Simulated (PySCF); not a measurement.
# Timings for C5H9NSi: KT3 and PBE0

C5H9NSi (SMILES N#CC1CCC[SiH2]1) has 16 atoms, and is taken here as neutral and with spin multiplicity 1. An NMR calculation at the PBE0/pcSseg-1 level (171 basis functions) finished in 55 s in PySCF, on 1 thread of an Arm Neoverse N1.

Neighbour distances include: Si–C 1.90 to 1.93 Å, C–N 1.16 Å, C–C 1.45 to 1.54 Å, Si–H 1.49 Å. NMR calculations, run with PySCF 2.14.0 (with in-house routines). Settings: pcSseg-1 (171 functions); density fitting. Each run used 1 thread of an Arm Neoverse N1.

| Method | Mean C shielding (ppm) | Mean H shielding (ppm) | HOMO–LUMO gap (eV) | Wall time | Notes |
| --- | --- | --- | --- | --- | --- |
| KT3 | 141.1 | 29.20 | 6.48 | 54 s |  |
| PBE0 | 142.0 | 29.17 | 8.57 | 55 s | also field gradients and fields on a grid |

No ratio is drawn from the two times, since the runs differ in settings.

Each time is the wall time of a single run on a host shared with other jobs, which makes it rough. The results hold for the settings shown, and need not be converged.
